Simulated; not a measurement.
# The cost of calculations on C2H2BZn

C2H2BZn has 6 atoms, and is taken here with a charge of −1 and with spin multiplicity 1. A run at the CCSD(T)/def2-SVPD level (110 basis functions) took 15 s, on 2 threads of an Intel Xeon at 2.7 GHz. Every run below took under a minute.

Neighbour distances: Zn–C 2.19 Å, C–C 1.26 Å, B–C 1.48 Å, B–H 1.22 Å. Single points, computed with an electronic-structure code. Each one ran with 2 threads of an Intel Xeon at 2.7 GHz.

| Method | Basis | Energy (hartree) | Correlation energy (hartree) | HOMO–LUMO gap (eV) | Wall time | Notes |
| --- | --- | --- | --- | --- | --- | --- |
| PBE0 | def2-TZVPD (180 functions) | −1881.25306 | – | 2.58 | 4.2 s | also forces |
| MP2 | def2-TZVPPD (212 functions) | −1880.58897 | −1.23556 | – | 14 s | 8 frozen orbitals |
| CCSD(T) | def2-SVPD (110 functions) | −1879.75480 | −0.75503 | – | 15 s | 8 frozen orbitals |

No ratio to PBE0/def2-TZVPD is drawn for MP2/def2-TZVPPD or CCSD(T)/def2-SVPD, since the runs differ in settings.

Another geometry was used too. Neighbour distances: Zn–C 2.12 Å, C–C 1.26 Å, B–C 1.46 Å, B–H 1.21 to 1.22 Å. Single point, computed with an electronic-structure code. Settings: def2-SVPD (110 functions); no search from other starts. r²SCAN-D4 took 3.3 s on 2 threads of an Intel Xeon at 2.7 GHz. Result: energy −1881.19245 hartree.

The CCSD(T)/def2-SVPD run was launched with `dft run input.yaml --threads 2 --pin off --max-ram 4350MiB --events-out events.jsonl --progress --plain --runs-dir runs`.

Each time is the wall time of a single run on a host shared with other jobs, which makes it rough. The times of the program are those of a development build of December 2026. Unless noted, its times include a search for a lower state from other starts. Results belong to these settings; their convergence is not shown here.
